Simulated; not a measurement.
# The cost of calculations on CCl5NZn

CCl5NZn has 8 atoms, and is taken here with a charge of −4 and with spin multiplicity 1. A run at the RPA@HF/cc-pVTZ-DK level (298 basis functions) finished in 26 s, on 4 threads of an Intel Xeon at 2.5 GHz. Every run below took under five minutes.

Neighbour distances: Zn–Cl 2.10 Å, Zn–C 1.88 Å, C–N 1.17 Å. No bond of normal length joins its 5 pieces, which come within 14.65 Å. Single points, computed with an electronic-structure code. Hardware for each run: 4 threads of an Intel Xeon at 2.5 GHz.

| Method | Basis | Energy (hartree) | Correlation energy (hartree) | HOMO–LUMO gap (eV) | Wall time | Notes |
| --- | --- | --- | --- | --- | --- | --- |
| PBE-D4 | def2-SVPD (209 functions) | −4171.12751 | – | – | 85 s | no search from other starts; started from an earlier run |
| HF | 6-31G (110 functions) | −4167.26502 | – | 6.44 | 2.5 s | no search from other starts |
| B3LYP-D4 | 6-31G (110 functions) | −4173.03731 | – | 0.18 | 47 s | no search from other starts |
| PBE0-D4 | def2-SVPD (209 functions) | −4171.33475 | – | 1.31 | 7.0 s | no search from other starts; started from an earlier run |
| ωB97M-V | def2-TZVPD (355 functions) | −4173.32044 | – | 5.16 | 37 s | no search from other starts; started from an earlier run |
| PBE0-DH | def2-SVP (149 functions) | −4170.87962 | – | – | 5.5 s | 32 frozen orbitals; density fitting |
| MP2 | def2-SVPD (209 functions) | −4168.14529 | −1.36485 | – | 7.5 s | 36 frozen orbitals; no search from other starts; started from an earlier run |

With matching settings and hardware, B3LYP-D4/6-31G took about 18 times as long as HF/6-31G. No ratio to HF/6-31G is drawn for the other higher levels, since the runs differ in settings. The highest filled level lies above zero in at least one run, where the extra charge is then held only by the finite basis.

Another geometry was used too. Neighbour distances: Zn–Cl 1.97 Å, Zn–C 1.75 Å, C–N 1.34 Å. No bond of normal length joins its 5 pieces, which come within 14.43 Å. The geometry need not be a minimum. Single point, run with an electronic-structure code. Settings: cc-pVTZ-DK (298 functions); no search from other starts. RPA@HF (32 frozen orbitals) took 26 s on 4 threads of an Intel Xeon at 2.5 GHz. Result: energy −4193.74764 hartree, correlation energy −2.42808 hartree.

The RPA@HF/cc-pVTZ-DK run was launched with `dft run in.yaml --threads 4 --pin off --events-out ev --progress --plain --max-ram 4787MiB`.

Each time is the wall time of a single run on a host shared with other jobs, which makes it rough. The times of the program are those of a development build of December 2026. Unless noted, its times include a search for a lower state from other starts. Results belong to these settings; their convergence is not shown here.
